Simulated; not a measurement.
# What r²SCAN and CCSD(T) cost for C3H7FSi2

C3H7FSi2 (SMILES C[SiH](F)C#C[SiH3]) has 13 atoms, and is taken here as neutral and with spin multiplicity 1. A run at the CCSD(T)/def2-SVP level (127 basis functions) finished in 23 s, on 2 threads of an Intel Xeon at 2.7 GHz.

Neighbour distances include: Si–F 1.63 Å, Si–C 1.84 to 1.86 Å, C–C 1.23 Å, Si–H 1.48 to 1.49 Å. Single points, run with an electronic-structure code. Each one ran with 2 threads of an Intel Xeon at 2.7 GHz.

| Method | Basis | Energy (hartree) | Correlation energy (hartree) | Wall time | Notes |
| --- | --- | --- | --- | --- | --- |
| MP2 | def2-TZVPP (306 functions) | −796.10857 | −0.96692 | 13 s | 14 frozen orbitals |
| CCSD(T) | def2-SVP (127 functions) | −795.52256 | −0.85280 | 23 s | 14 frozen orbitals |

No ratio is drawn from the two times, since the runs differ in settings.

Another geometry was used too. Neighbour distances include: Si–F 1.62 Å, Si–C 1.85 to 1.89 Å, C–C 1.21 Å, Si–H 1.46 to 1.47 Å. Single point, run with an electronic-structure code. Settings: def2-SVP (127 functions); no search from other starts. r²SCAN-D4 took 2.4 s on 2 threads of an Intel Xeon at 2.7 GHz. Result: energy −796.85882 hartree.

The CCSD(T)/def2-SVP run was launched with `dft run input.yaml --threads 2 --pin off --max-ram 4350MiB --events-out events.jsonl --progress --plain --runs-dir runs`.

Each time is the wall time of a single run on a shared host, where other jobs can slow it. The times of the program are those of a development build of December 2026. Unless noted, its times include a search for a lower state from other starts. Results belong to these settings; their convergence is not shown here.
